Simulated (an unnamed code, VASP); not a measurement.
# Timings for PbBiO2Cl: HSE06 and more

The system is a crystal of composition PbBiO2Cl. A run at the HSE06 level (10 atoms, 4×4×4 k mesh) needed 2.6 min in the unnamed code, on 4 threads of an AMD EPYC 9R45 (Zen 5).

Cell: 10 atoms, space group Cmcm, edges of 6.860, 6.860 and 5.592 Å, angles of 90°, 90° and 131.4°, 19.75 Å³ per atom. Single points with forces, stress, DOS, Bader charges, populations and fields on a grid, computed with the unnamed code. Settings: no spin polarisation. Hardware for each run: 4 threads of an AMD EPYC 9R45 (Zen 5).

| Method | Basis | k mesh | Gap (eV) | Pressure (GPa) | Largest force (eV/Å) | Wall time | Notes |
| --- | --- | --- | --- | --- | --- | --- | --- |
| r²SCAN | PAW (an earlier set), 500 eV | 6×6×6 | 2.57 | 0.0 | 0.004 | 21 s | also bands on a path |
| HSE06 | PAW (an earlier set), 420 eV | 4×4×4 | 3.09 | −0.4 | 0.324 | 2.6 min | also bands on a path |
| PBE0 | PAW (an earlier set), 420 eV | 4×4×4 | 3.77 | −0.5 | 0.320 | 68 s |  |

No ratio to r²SCAN is drawn for HSE06 or PBE0, since the runs differ in settings.

Starting cell: 10 atoms, space group Cmcm, edges of 6.820, 6.820 and 5.575 Å, angles of 90°, 90° and 131.3°, 19.49 Å³ per atom. Relaxation of cell and atoms, computed with the unnamed code. Settings: plane waves to 500 eV with PAW (an earlier set); a 6×6×4 k mesh; no spin polarisation. r²SCAN took 36 s on 4 threads of an AMD EPYC 9R45 (Zen 5). Result: relaxed volume 19.75 Å³/atom, gap 2.58 eV.

Cell: 10 atoms, space group Cmcm, edges of 6.820, 6.820 and 5.575 Å, angles of 90°, 90° and 131.3°, 19.49 Å³ per atom. Single point with forces and stress, run with VASP 6.6.1. Settings: plane waves to 520 eV with PAW (Bi_d, Cl, O, Pb_d); a 4×4×4 k mesh; no spin polarisation. PBE result: gap 1.95 eV, pressure 1.0 GPa, largest force 0.702 eV/Å.

The forces show that the atoms are well away from equilibrium.

The HSE06 run was launched with `dft run input.yaml --threads 4 --pin off --max-ram 10240MiB --backend cpu --events-out ev --progress --plain --runs-dir out`.

Times are wall-clock times, each measured once on a shared host, where other jobs can slow it. The times of the unnamed code are those of a development build of December 2026. Gaps are read on the k mesh, which can miss the band edges. Results belong to these settings; their convergence is not shown here.
